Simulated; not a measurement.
# How long does PBE0 take for AlN2H7O?

AlN2H7O has 11 atoms, and is taken here as neutral and with spin multiplicity 1. A geometry optimisation at the PBE0-D4/6-31G* level (78 basis functions) needed 39 s, on 1 thread of an Arm Neoverse V2. Every run below took under a minute.

Neighbour distances at the start include: Al–O 1.75 Å, Al–N 1.77 to 1.78 Å, O–H 0.96 Å, N–H 1.01 Å. No bond of normal length joins AlN2H5O and H2, which come within 2.22 Å. Geometry optimisation, computed with an electronic-structure code. Settings: 6-31G* (78 functions). PBE0-D4 took 39 s on 1 thread of an Arm Neoverse V2. Result: energy −431.10409 hartree, dipole 1.86 D.

Neighbour distances at the start include: Al–O 1.75 Å, Al–N 1.77 to 1.78 Å, O–H 0.96 Å, N–H 1.01 Å. No bond of normal length joins AlN2H5O and H2, which come within 2.21 Å. Geometry optimisation, computed with an electronic-structure code. Settings: 6-31G* (78 functions). B3LYP-D4 took 42 s on 1 thread of an Arm Neoverse V2. Result: energy −431.46786 hartree, dipole 1.81 D.

The PBE0-D4 run was launched with `dft run input.yaml --threads 1 --pin off --max-ram 2048MiB --backend cpu --events-out ev --progress --plain --runs-dir out`.

Times are wall-clock times, each measured once on a host shared with other jobs, which makes it rough. The program was a development build of December 2026, and later builds may differ in speed. Unless noted, its times include a search for a lower state from other starts. Results belong to these settings; their convergence is not shown here.
